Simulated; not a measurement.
Timings for Na32CF31: PBEsol and HSE06

The system is a supercell of composition Na32CF31 with a charge of −3 per cell. A run at the HSE06 level (64 atoms, 1×1×1 shifted k mesh) finished in 30 s, on one NVIDIA H100 GPU and 2 threads of an AMD EPYC 7R13 (Zen 3).

Cell: 64 atoms, edges of 9.260 Å, angles of 90°, 12.41 Å³ per atom. Single point with forces, populations, fields on a grid and analysis of states, computed with an electronic-structure code. Settings: plane waves to 420 eV with PAW; a 1×1×1 shifted k mesh; no spin polarisation; symmetry off. HSE06 took 30 s on one NVIDIA H100 GPU and 2 threads of an AMD EPYC 7R13 (Zen 3). Result: gap 1.06 eV, largest force 0.194 eV/Å.

Starting cell: 64 atoms, edges of 9.260 Å, angles of 90°, 12.41 Å³ per atom. Its atoms' positions may differ from those above. Relaxation of the atoms, run with an electronic-structure code. Further output: populations. Settings: plane waves to 420 eV with PAW; a 1×1×1 shifted k mesh; no spin polarisation; symmetry off. PBEsol took 14 s on one NVIDIA H100 GPU and 2 threads of an AMD EPYC 7R13 (Zen 3). Result: gap 0.52 eV.

The HSE06 run was launched with:
    dft run in.yaml --threads 2 --pin off --max-ram 20900MiB --runs-dir r --events-out ev --progress --plain --backend cuda --devices 0, --max-vram 18GiB

Times are wall-clock times, each measured once on a shared host, where other jobs can slow it. Other jobs may have used the GPU too. The times of the program are those of a development build of December 2026. Gaps lie between the cell's highest filled and lowest empty level on the k mesh. The results hold for the settings shown, and need not be converged.
